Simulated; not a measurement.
# GeNH5OF2 at 2 levels of theory: results, times and hardware

GeNH5OF2 has 10 atoms, and is taken here as neutral and with spin multiplicity 1. A geometry optimisation at the BHLYP-D4/def2-SVP level (113 basis functions) needed 49 s, on 4 threads of an Arm Neoverse V2. Every run below took under a minute.

Neighbour distances at the start include: Ge–F 1.71 to 1.72 Å, Ge–O 1.75 Å, Ge–H 1.51 Å, O–H 0.96 Å. No bond of normal length joins GeH2OF2 and NH3, which come within 2.21 Å. Geometry optimisation, computed with an electronic-structure code. Settings: def2-SVP (113 functions). BHLYP-D4 took 49 s on 4 threads of an Arm Neoverse V2. Result: energy −2409.08706 hartree, dipole 2.08 D.

Neighbour distances at the start include: Ge–F 1.73 Å, Ge–O 1.75 Å, Ge–H 1.54 Å, O–H 0.97 Å. No bond of normal length joins GeH2OF2 and NH3, which come within 1.87 Å. Geometry optimisation, computed with an electronic-structure code. Settings: def2-SVP (113 functions). r²SCAN-D4 took 19 s on 4 threads of an Arm Neoverse V1. Result: energy −2409.09112 hartree, dipole 2.28 D.

The BHLYP-D4 run was launched with `dft run input.yaml --threads 4 --pin off --max-ram 5120MiB --backend cpu --events-out ev --progress --plain --runs-dir out`.

Times are wall-clock times, each measured once on a host shared with other jobs, which makes it rough. The times of the program are those of a development build of December 2026. Unless noted, its times include a search for a lower state from other starts. Results belong to these settings; their convergence is not shown here.
